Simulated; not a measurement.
# The cost of calculations on LiBH2O

LiBH2O (SMILES [Li][O]B) has 5 atoms, and is taken here as neutral and with spin multiplicity 1. A run at the CCSD(T)/def2-TZVPP level (109 basis functions) finished in 3.2 s, on 2 threads of an Intel Xeon Platinum 8259CL (Cascade Lake).

Neighbour distances: B–O 1.31 Å, Li–O 1.62 Å, B–H 1.22 Å. Single points, computed with an electronic-structure code. Settings: def2-TZVPP (109 functions). Hardware for each run: 2 threads of an Intel Xeon Platinum 8259CL (Cascade Lake).

| Method | Energy (hartree) | Correlation energy (hartree) | HOMO–LUMO gap (eV) | Wall time | Notes |
| --- | --- | --- | --- | --- | --- |
| PBE-D4 | −108.76064 | – | – | 0.80 s |  |
| r²SCAN-D4 | −108.84868 | – | – | 1.7 s |  |
| B3LYP-D4 | −108.93280 | – | – | 1.1 s |  |
| PBE0-D4 | −108.77052 | – | 4.50 | 1.1 s |  |
| ωB97M-V | −108.86521 | – | – | 3.3 s |  |
| CCSD(T) | −108.69571 | −0.41771 | – | 3.2 s | 2 frozen orbitals |

With matching settings and hardware, ωB97M-V took about 1.9 times as long as r²SCAN-D4, and CCSD(T) about 1.9 times.

The CCSD(T) run was launched with `dft run in.yaml --threads 2 --pin off --events-out ev --progress --plain --max-ram 4352MiB`.

Each time is the wall time of a single run on a shared host, where other jobs can slow it. The program was a development build of December 2026, and later builds may differ in speed. Unless noted, its times include a search for a lower state from other starts. Results belong to these settings; their convergence is not shown here.
